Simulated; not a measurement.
# CH3AgNNa: results and run times by method

CH3AgNNa has 7 atoms, and is taken here as neutral and with spin multiplicity 1. A run at the r²SCAN-D4/def2-SVP level (89 basis functions) needed 2.3 s, on 2 threads of an Arm Neoverse V1. Every run below took under ten seconds.

Neighbour distances include: Na–Ag 2.75 Å, Ag–N 2.21 Å, Ag–C 2.03 Å, C–N 1.27 Å. Single points, run with an electronic-structure code. Hardware for each run: 2 threads of an Arm Neoverse V1.

| Method | Basis | Energy (hartree) | Wall time | Notes |
| --- | --- | --- | --- | --- |
| r²SCAN-D4 | def2-SVP (89 functions) | −403.68378 | 2.3 s | no search from other starts; core potential |
| HF | STO-3G (49 functions) | −5399.27678 | 0.42 s |  |

No cost ratio is given, since the runs differ in settings.

The r²SCAN-D4/def2-SVP run was launched with `dft run input.yaml --threads 2 --pin off --max-ram 4350MiB --events-out events.jsonl --progress --plain --runs-dir runs`.

Each time is the wall time of a single run on a shared host, where other jobs can slow it. The program was a development build of December 2026, and later builds may differ in speed. Unless noted, its times include a search for a lower state from other starts. The results hold for the settings shown, and need not be converged.
